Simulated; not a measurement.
# What HF and r²SCAN cost for BSnNH2Br

BSnNH2Br (SMILES B=[N][SnH][Br]) has 6 atoms, and is taken here as neutral and with spin multiplicity 2. A run at the r²SCAN-D4/def2-SVP level (96 basis functions) finished in 1.6 s, on 2 threads of an Intel Xeon 6975P-C (Granite Rapids). Every run below took under ten seconds.

Neighbour distances include: Sn–Br 2.55 Å, Sn–N 2.07 Å, B–N 1.26 Å, Sn–H 2.01 Å. Single points, computed with an electronic-structure code. Settings: unrestricted. Hardware for each run: 2 threads of an Intel Xeon 6975P-C (Granite Rapids).

| Method | Basis | Energy (hartree) | Wall time | Notes |
| --- | --- | --- | --- | --- |
| r²SCAN-D4 | def2-SVP (96 functions) | −2868.92472 | 1.6 s | no search from other starts; core potential |
| HF | STO-3G (57 functions) | −8587.27844 | 1.1 s |  |

No ratio is drawn from the two times, since the runs differ in settings.

The r²SCAN-D4/def2-SVP run was launched with `dft run input.yaml --threads 2 --pin off --max-ram 4350MiB --events-out events.jsonl --progress --plain --runs-dir runs`.

Times are wall-clock times, each measured once on a host shared with other jobs, which makes it rough. The times of the program are those of a development build of December 2026. Unless noted, its times include a search for a lower state from other starts. Results belong to these settings; their convergence is not shown here.
